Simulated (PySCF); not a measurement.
# What PBE and PBE0 cost for Al2Cl3

Al2Cl3 (SMILES [Al+].[Cl][Al]([Cl])[Cl]) has 5 atoms, and is taken here with a charge of +1 and with spin multiplicity 1. A run at the PBE0-D3(BJ)/def2-TZVP level (185 basis functions) finished in 5.6 s in PySCF, on 1 thread of an Arm Neoverse V1.

Neighbour distances: Al–Cl 2.03 to 2.12 Å. No bond of normal length joins AlCl3 and Al, which come within 2.85 Å. Single points, computed with PySCF 2.14.0 (with in-house routines). Settings: def2-TZVP (185 functions); density fitting. Each one ran with 1 thread of an Arm Neoverse V1.

| Method | Energy (hartree) | HOMO–LUMO gap (eV) | Wall time |
| --- | --- | --- | --- |
| BLYP-D3(BJ) | −1865.49512 | 4.33 | 11 s |
| PBE-D3(BJ) | −1864.64003 | 4.31 | 11 s |
| M06-L | −1865.43225 | 4.78 | 17 s |
| CAM-B3LYP-D3(BJ) | −1865.52469 | 8.32 | 7.0 s |
| PBE0-D3(BJ) | −1864.79269 | 6.04 | 5.6 s |
| ωB97X-D3(BJ) | −1865.52815 | 10.14 | 6.8 s |

At the same numerical settings on the same kind of machine, PBE0-D3(BJ) took about 0.49 times as long as PBE-D3(BJ). A ratio under one can come from fewer iterations or a quieter host. No ratio to PBE-D3(BJ) is drawn for M06-L, since the runs differ in settings.

Each time is the wall time of a single run on a host shared with other jobs, which makes it rough. The results hold for the settings shown, and need not be converged.
